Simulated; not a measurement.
C2H3AgO: results and run times by method

C2H3AgO has 7 atoms, and is taken here as neutral and with spin multiplicity 3, which need not be its ground state. A run at the PBE0-D4/def2-TZVP level (151 basis functions) needed 83 s, on 4 threads of an Intel Xeon at 2.5 GHz.

Neighbour distances: Ag–C 2.02 to 2.08 Å, C–O 1.14 Å, C–H 1.11 Å. Single points, computed with an electronic-structure code. Settings: def2-TZVP (151 functions); unrestricted; no search from other starts; core potential. Each one ran with 4 threads of an Intel Xeon at 2.5 GHz.

Method     Energy (hartree)  Wall time  Notes
PBE-D4     −299.99835        9.1 s      started from an earlier run
r²SCAN-D4  −300.13013        61 s       started from an earlier run
PBE0-D4    −299.97494        83 s

No ratio to PBE-D4 is drawn for r²SCAN-D4 or PBE0-D4, because of different settings or a start from an earlier run.

The PBE0-D4 run was launched with:
    dft run in.yaml --threads 4 --pin off --events-out ev --progress --plain --max-ram 3916MiB

Times are wall-clock times, each measured once on a shared host, where other jobs can slow it. The program was a development build of December 2026, and later builds may differ in speed. The results hold for the settings shown, and need not be converged.
